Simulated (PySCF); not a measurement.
# C7H14Si at 2 levels of theory: results, times and hardware

C7H14Si (SMILES C=CCC1CC[SiH2]C1) has 22 atoms, and is taken here as neutral and with spin multiplicity 1. An NMR calculation at the PBE0/pcSseg-1 level (213 basis functions) needed 33 s in PySCF, on 1 thread of an Arm Neoverse V2. Every run below took under a minute.

Neighbour distances: Si–C 1.90 Å, C–C 1.33 to 1.54 Å, Si–H 1.50 Å, C–H 1.09 to 1.11 Å. NMR calculations, run with PySCF 2.14.0 (with in-house routines). Settings: pcSseg-1 (213 functions); density fitting. Each run used 1 thread of an Arm Neoverse V2.

| Method | Mean C shielding (ppm) | Mean H shielding (ppm) | HOMO–LUMO gap (eV) | Wall time | Notes |
| --- | --- | --- | --- | --- | --- |
| KT2 | 124.4 | 28.58 | 5.59 | 47 s |  |
| PBE0 | 124.1 | 28.64 | 7.76 | 33 s | continuum solvent, dimethylsulfoxide |

No cost ratio is given, since the runs differ in settings.

Times are wall-clock times, each measured once on a host shared with other jobs, which makes it rough. Results belong to these settings; their convergence is not shown here.
